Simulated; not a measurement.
The cost of calculations on SiH4I

SiH4I has 6 atoms, and is taken here as neutral and with spin multiplicity 2. A run at the CCSD(T)/def2-TZVPP level (148 basis functions) needed 40 s, on 4 threads of an Arm Neoverse V2. Every run below took under a minute.

Neighbour distances: Si–I 2.59 Å, I–H 1.91 Å, Si–H 1.48 Å. The geometry comes from a search for a transition state. Single points, run with an electronic-structure code. Settings: unrestricted; core potential. Hardware for each run: 4 threads of an Arm Neoverse V2.

Method     Basis                       Energy (hartree)  Correlation energy (hartree)  Wall time  Notes
LDA        def2-TZVPP (148 functions)  −587.91781        –                             0.60 s
PBE-D4     def2-TZVPP (148 functions)  −589.37335        –                             1.0 s
B97M-V     def2-TZVPP (148 functions)  −589.44654        –                             4.7 s
r²SCAN-D4  def2-TZVPP (148 functions)  −589.62974        –                             2.2 s
B3LYP-D4   def2-TZVPP (148 functions)  −589.66839        –                             1.4 s
PBE0-D4    def2-TZVPP (148 functions)  −589.42849        –                             1.4 s
ωB97M-V    def2-TZVPP (148 functions)  −589.47397        –                             4.7 s
B2PLYP     def2-TZVPP (148 functions)  −589.24075        –                             2.2 s      9 frozen orbitals
MP2        def2-QZVPP (272 functions)  −588.68769        −0.81909                      4.5 s      9 frozen orbitals
RPA@PBE    def2-TZVPP (148 functions)  −588.75186        −0.93028                      1.9 s      9 frozen orbitals
CCSD(T)    def2-TZVPP (148 functions)  −588.51145        −0.65391                      40 s       9 frozen orbitals

No ratio to PBE-D4/def2-TZVPP is drawn for the higher levels, because of different settings or searches for a lower state.

The CCSD(T)/def2-TZVPP run was launched with:
    dft run in.yaml --threads 4 --pin off --events-out ev --progress --plain --max-ram 9574MiB

Each time is the wall time of a single run on a host shared with other jobs, which makes it rough. The program was a development build of December 2026, and later builds may differ in speed. Unless noted, its times include a search for a lower state from other starts. The results hold for the settings shown, and need not be converged.
